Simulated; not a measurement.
What PBE and CCSD(T) cost for CH2F2N2

CH2F2N2 (SMILES FCF.N#N) has 7 atoms, and is taken here as neutral and with spin multiplicity 1. A run at the CCSD(T)/def2-TZVPPD level (225 basis functions) took 35 s, on 4 threads of an Intel Xeon Platinum 8559C (Emerald Rapids). Every run below took under a minute.

Neighbour distances: C–F 1.35 Å, N–N 1.09 Å, C–H 1.09 Å. No bond of normal length joins N2 and CH2F2, which come within 3.15 Å. Single points, run with an electronic-structure code. Hardware for each run: 4 threads of an Intel Xeon Platinum 8559C (Emerald Rapids).

Method     Basis                        Energy (hartree)  Correlation energy (hartree)  HOMO–LUMO gap (eV)  Wall time  Notes
PBE-D4     def2-TZVPPD (225 functions)  −348.30981        –                             –                   0.65 s
revPBE-D4  def2-TZVPPD (225 functions)  −348.57270        –                             –                   0.70 s
B97M-V     def2-TZVPPD (225 functions)  −348.57509        –                             –                   2.1 s
r²SCAN-D4  def2-TZVPPD (225 functions)  −348.50160        –                             –                   1.2 s
HF         STO-3G (27 functions)        −342.11841        –                             –                   0.10 s
HSE06-D4   def2-TZVPPD (225 functions)  −348.29110        –                             –                   1.1 s
PBE0-D4    def2-TZVPPD (225 functions)  −348.30656        –                             9.23                1.0 s
ωB97M-V    def2-TZVPPD (225 functions)  −348.57931        –                             –                   2.4 s
B2PLYP     def2-TZVPPD (225 functions)  −348.45968        –                             –                   1.9 s      5 frozen orbitals
MP2        def2-QZVPPD (387 functions)  −348.14137        −1.12773                      –                   6.0 s      5 frozen orbitals
CCSD(T)    def2-TZVPPD (225 functions)  −348.09651        −1.09677                      –                   35 s       5 frozen orbitals

At the same numerical settings on the same kind of machine, ωB97M-V/def2-TZVPPD took about 1.2 times as long as B97M-V/def2-TZVPPD, B2PLYP/def2-TZVPPD about as long and CCSD(T)/def2-TZVPPD about 17 times. No ratio to B97M-V/def2-TZVPPD is drawn for MP2/def2-QZVPPD, since the runs differ in settings.

The CCSD(T)/def2-TZVPPD run was launched with:
    dft run in.yaml --threads 4 --pin off --events-out ev --progress --plain --max-ram 9574MiB

Each time is the wall time of a single run on a host shared with other jobs, which makes it rough. The times of the program are those of a development build of December 2026. Unless noted, its times include a search for a lower state from other starts. Results belong to these settings; their convergence is not shown here.
